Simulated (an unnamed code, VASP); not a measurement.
# Hg3AsSe3 at 2 levels of theory: results, times and hardware

The system is a crystal of composition Hg3AsSe3. A relaxation of cell and atoms at the r²SCAN level (7 atoms, 6×6×6 k mesh) finished in 18 min in the unnamed code, on 2 threads of an Arm Neoverse V1, building on an earlier run.

Starting cell: 7 atoms, space group R3m, edges of 6.149 Å, angles of 106.2°, 28.22 Å³ per atom. Relaxation of cell and atoms, computed with the unnamed code. Further output: DOS, Bader charges, populations and fields on a grid. Settings: plane waves to 500 eV with PAW; a 6×6×6 k mesh; no spin polarisation; started from an earlier run. r²SCAN took 18 min on 2 threads of an Arm Neoverse V1. Result: relaxed volume 28.30 Å³/atom, no gap.

Starting cell: 7 atoms, space group R3m, edges of 5.981 Å, angles of 106.2°, 25.96 Å³ per atom. Relaxation of the atoms, run with VASP 6.6.1. Settings: plane waves to 450 eV with PAW (As, Hg, Se); a 6×6×6 k mesh; no spin polarisation; PBE with 1 MPI rank on an Intel Xeon. Result: no gap.

The r²SCAN run was launched with `dft run input.yaml --threads 2 --pin off --max-ram 3584MiB --backend cpu --events-out ev --progress --plain --runs-dir out`.

Times are wall-clock times, each measured once on a shared host, where other jobs can slow it. The times of the unnamed code are those of a development build of December 2026. Results belong to these settings; their convergence is not shown here.
